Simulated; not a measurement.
C6H3BrS: results and run times by method

C6H3BrS (SMILES C#CC(=C=S)C=CBr) has 11 atoms, and is taken here as neutral and with spin multiplicity 1. A run at the r²SCAN-D4/def2-SVP level (149 basis functions) took 2.0 s, on 4 threads of an Arm Neoverse V2. Every run below took under ten seconds.

Neighbour distances: C–Br 1.89 Å, C–S 1.55 Å, C–C 1.20 to 1.45 Å, C–H 1.05 to 1.08 Å. Single points, computed with an electronic-structure code. Hardware for each run: 4 threads of an Arm Neoverse V2.

Method     Basis                     Energy (hartree)  Wall time  Notes
r²SCAN-D4  def2-SVP (149 functions)  −3201.87770       2.0 s      no search from other starts
HF         STO-3G (60 functions)     −3163.81584       0.29 s

No cost ratio is given, since the runs differ in settings.

The r²SCAN-D4/def2-SVP run was launched with:
    dft run input.yaml --threads 4 --pin off --max-ram 7830MiB --events-out events.jsonl --progress --plain --runs-dir runs

Each time is the wall time of a single run on a host shared with other jobs, which makes it rough. The times of the program are those of a development build of December 2026. Unless noted, its times include a search for a lower state from other starts. The results hold for the settings shown, and need not be converged.
